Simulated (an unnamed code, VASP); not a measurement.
# Ge4Si2: results and run times by method

The system is an interface cell of composition Ge4Si2. A run at the HSE06+SOC level (6 atoms, 4×4×2 k mesh) finished in 60 s in the unnamed code, on 7 threads of an Arm Neoverse V2.

Cell: 6 atoms, edges of 3.842, 3.842 and 9.765 Å, angles of 90°, 90° and 120°. Single point with forces, populations and analysis of states, run with the unnamed code. Settings: plane waves to 420 eV with PAW; a 4×4×2 k mesh; noncollinear spin. HSE06+SOC took 60 s on 7 threads of an Arm Neoverse V2. Result: gap 0.74 eV, largest force 0.032 eV/Å.

The cell is the same as above. Single point with forces, stress and fields on a grid, computed with VASP 6.6.1. Settings: plane waves to 410 eV with PAW (Ge_d, Si); a 6×6×3 k mesh; no spin polarisation; PBEsol. Result: gap 0.19 eV, largest force 0.013 eV/Å.

The HSE06+SOC run was launched with `dft run in.yaml --threads 7 --pin off --max-ram 13300MiB --runs-dir r --events-out ev --progress --plain`.

Each time is the wall time of a single run on a host shared with other jobs, which makes it rough. The times of the unnamed code are those of a development build of December 2026. With spin, its times can include a search for a lower state. Gaps lie between the cell's highest filled and lowest empty level on the k mesh. The results hold for the settings shown, and need not be converged.
